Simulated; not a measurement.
# The cost of calculations on ZrRhSn

The system is a crystal of composition ZrRhSn. A run at the r²SCAN level (9 atoms, 6×6×10 k mesh) needed 2.8 min, on 2 threads of an Intel Xeon at 2.5 GHz (Skylake/Cascade Lake). Every run below took under five minutes.

Cell: 9 atoms, space group P-62m, edges of 7.346, 7.346 and 3.672 Å, angles of 90°, 90° and 120°, 19.07 Å³ per atom. Single points with forces and stress, run with an electronic-structure code. Settings: no spin polarisation.
- PBE (plane waves to 420 eV with PAW; 3×3×6 mesh): 17 s on 1 thread of an Arm Neoverse V1; no gap, pressure 1.9 GPa, largest force 0.026 eV/Å
- r²SCAN (plane waves to 500 eV with PAW; 6×6×10 mesh; also Bader charges and fields on a grid): 2.8 min on 2 threads of an Intel Xeon at 2.5 GHz (Skylake/Cascade Lake); no gap, pressure −0.5 GPa, largest force 0.006 eV/Å

No cost ratio is given, since the runs differ in hardware and settings.

The r²SCAN run was launched with `dft run input.yaml --threads 2 --pin off --max-ram 4096MiB --backend cpu --events-out ev --progress --plain --runs-dir out`.

Times are wall-clock times, each measured once on a shared host, where other jobs can slow it. The times of the program are those of a development build of December 2026. The results hold for the settings shown, and need not be converged.
